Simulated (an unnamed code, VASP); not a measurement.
# The cost of calculations on PNO

The system is a crystal of composition PNO. A relaxation of cell and atoms at the r²SCAN+rVV10 level (6 atoms, 8×8×4 k mesh) took 1.8 min in the unnamed code, on 2 threads of an Arm Neoverse V1.

Starting cell: 6 atoms, space group Pmmn, edges of 2.725, 2.722 and 9.263 Å, angles of 90°, 11.45 Å³ per atom. Relaxation of cell and atoms, run with the unnamed code. Settings: plane waves to 500 eV with PAW; an 8×8×4 k mesh; no spin polarisation. r²SCAN+rVV10 took 1.8 min on 2 threads of an Arm Neoverse V1. Result: relaxed volume 10.35 Å³/atom, gap 3.36 eV.

The cell is the same as at the start above. Single point with forces and stress, computed with VASP 6.6.1. Settings: plane waves to 600 eV with PAW (N, O, P); an 8×6×4 k mesh; no spin polarisation; PBEsol. Result: gap 2.56 eV, pressure −0.3 GPa, largest force 0.058 eV/Å.

The r²SCAN+rVV10 run was launched with `dft run input.yaml --threads 2 --pin off --max-ram 2211MiB --backend cpu --events-out ev --progress --plain --runs-dir out`.

Each time is the wall time of a single run on a host shared with other jobs, which makes it rough. The unnamed code was a development build of December 2026, and later builds may differ in speed. Gaps are read on the k mesh, which can miss the band edges. Results belong to these settings; their convergence is not shown here.
